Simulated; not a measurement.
The cost of calculations on NiS2

The system is a crystal of composition NiS2. A run at the HSE06 level (3 atoms, 6×6×6 k mesh) needed 2.4 min, on 2 threads of an Arm Neoverse V1.

Cell: 3 atoms, space group R3m, edges of 5.306 Å, angles of 38°, 16.91 Å³ per atom. Single points with forces and stress, run with an electronic-structure code. Settings: no spin polarisation.

Method  Basis        k mesh  Gap (eV)  Pressure (GPa)  Largest force (eV/Å)  Wall time  Hardware                    Notes
PBE     PAW, 420 eV  6×6×6   none      3.3             0.321                 1.7 s      4 threads, Arm Neoverse N1
r²SCAN  PAW, 500 eV  8×8×8   none      1.1             0.065                 9.8 s      2 threads, Arm Neoverse V1  also bands on a path
HSE06   PAW, 420 eV  6×6×6   none      0.2             0.436                 2.4 min    2 threads, Arm Neoverse V1  also bands on a path and fields on a grid
PBE0    PAW, 420 eV  6×6×6   none      −0.1            0.457                 78 s       2 threads, Arm Neoverse V1

No ratio to PBE is drawn for r²SCAN, HSE06 or PBE0, since the runs differ in hardware or settings.

Starting cell: 3 atoms, space group R3m, edges of 5.224 Å, angles of 38.2°, 16.32 Å³ per atom. Relaxation of cell and atoms, run with an electronic-structure code. Further output: fields on a grid. Settings: plane waves to 500 eV with PAW; an 8×8×8 k mesh; no spin polarisation. r²SCAN+rVV10 took 66 s on 2 threads of an Arm Neoverse V2. Result: relaxed volume 16.90 Å³/atom, no gap.

The HSE06 run was launched with:
    dft run input.yaml --threads 2 --pin off --max-ram 2211MiB --backend cpu --events-out ev --progress --plain --runs-dir out

Each time is the wall time of a single run on a host shared with other jobs, which makes it rough. The times of the program are those of a development build of December 2026. The results hold for the settings shown, and need not be converged.
